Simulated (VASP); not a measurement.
# How long does r²SCAN take for MoReS4?

The system is a crystal of composition MoReS4. A run at the r²SCAN level (6 atoms, 12×12×4 k mesh) needed 31 min in VASP, with 1 MPI rank on an AMD EPYC (Zen 5).

Cell: 6 atoms, space group P-3m1, edges of 3.159, 3.159 and 14.257 Å, angles of 90°, 90° and 120°, 20.54 Å³ per atom. Single points with forces and stress, run with VASP 6.6.1. Settings: a 12×12×4 k mesh.

| Method | Basis | Gap (eV) | Pressure (GPa) | Largest force (eV/Å) | Wall time | Hardware | Notes |
| --- | --- | --- | --- | --- | --- | --- | --- |
| PBE | PAW (Mo_sv, Re, S), 600 eV | none | 0.1 | 0.050 | 15 min | 1 MPI rank, Intel Xeon (Emerald Rapids) | spin-polarised; also populations |
| r²SCAN | PAW (Mo_sv, Re, S), 660 eV | none | −1.2 | 0.259 | 31 min | 1 MPI rank, AMD EPYC (Zen 5) | no spin polarisation; also fields on a grid |

No ratio is drawn from the two times, since the runs differ in hardware and settings. The time of r²SCAN includes a first step with PBE, which took 8.7 min.

Each step of the r²SCAN run was launched with `mpirun -np 1 vasp_std > vasp.out`.

Each time is the wall time of a single run on a host shared with other jobs, which makes it rough. The results hold for the settings shown, and need not be converged.
